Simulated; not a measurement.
# What PBE and CAM-B3LYP cost for BH3O2F2

BH3O2F2 has 8 atoms, and is taken here as neutral and with spin multiplicity 1. A geometry optimisation at the CAM-B3LYP-D4/def2-SVP level (85 basis functions) took 17 s, on 2 threads of an Arm Neoverse V1. Every run below took under a minute.

Neighbour distances at the start: B–F 1.33 Å, B–O 1.35 to 1.38 Å, F–H 0.93 Å, O–H 0.96 to 0.97 Å. No bond of normal length joins BH2O2F and HF, which come within 2.20 Å. Geometry optimisation, run with an electronic-structure code. Settings: def2-SVP (85 functions). CAM-B3LYP-D4 took 17 s on 2 threads of an Arm Neoverse V1. Result: energy −376.57102 hartree, dipole 2.88 D.

Neighbour distances at the start: B–F 1.35 Å, B–O 1.36 to 1.39 Å, F–H 0.93 Å, O–H 0.97 Å. No bond of normal length joins BH2O2F and HF, which come within 2.20 Å. Geometry optimisation, run with an electronic-structure code. Settings: def2-SVP (85 functions). PBE took 4.1 s on 2 threads of an AMD EPYC 9R45 (Zen 5). Result: energy −376.28227 hartree, dipole 2.18 D.

The CAM-B3LYP-D4 run was launched with `dft run input.yaml --threads 2 --pin off --max-ram 3072MiB --backend cpu --events-out ev --progress --plain --runs-dir out`.

Each time is the wall time of a single run on a shared host, where other jobs can slow it. The program was a development build of December 2026, and later builds may differ in speed. Unless noted, its times include a search for a lower state from other starts. The results hold for the settings shown, and need not be converged.
